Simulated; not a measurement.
# C8H7O at 10 levels of theory: results, times and hardware

C8H7O has 16 atoms, and is taken here as neutral and with spin multiplicity 2. A run at the RPA@PBE/def2-SVP level (161 basis functions) finished in 5.1 s, on 8 threads of an Arm Neoverse V2. Every run below took under a minute.

Neighbour distances: C–O 1.35 Å, C–C 1.34 to 1.48 Å, O–H 0.96 Å, C–H 1.09 to 1.10 Å. Single points, computed with an electronic-structure code. Settings: def2-SVP (161 functions); unrestricted. Each run used 8 threads of an Arm Neoverse V2.

| Method | Energy (hartree) | Correlation energy (hartree) | Wall time | Notes |
| --- | --- | --- | --- | --- |
| BLYP | −383.75246 | – | 2.2 s |  |
| PBE | −383.42995 | – | 2.0 s |  |
| r²SCAN | −383.68630 | – | 5.7 s |  |
| HF | −381.52565 | – | 5.1 s |  |
| B3LYP | −383.90599 | – | 3.3 s |  |
| PBE0-D4 | −383.47324 | – | 3.3 s |  |
| ωB97M-V | −383.74610 | – | 9.9 s |  |
| B2PLYP | −383.49384 | – | 6.3 s | 9 frozen orbitals |
| MP2 | −382.65192 | −1.12627 | 2.5 s | 9 frozen orbitals |
| RPA@PBE | −383.31338 | −1.87221 | 5.1 s | 9 frozen orbitals |

No ratio to PBE is drawn for the higher levels, because of different settings or searches for a lower state. ⟨S²⟩ of the unrestricted determinant reaches 1.68, against 0.75 for a pure spin state.

The RPA@PBE run was launched with `dft run in.yaml --threads 8 --pin off --max-ram 17400MiB --events-out events.jsonl --progress --plain --runs-dir runs`.

Times are wall-clock times, each measured once on a host shared with other jobs, which makes it rough. The times of the program are those of a development build of December 2026. Unless noted, its times include a search for a lower state from other starts. The results hold for the settings shown, and need not be converged.
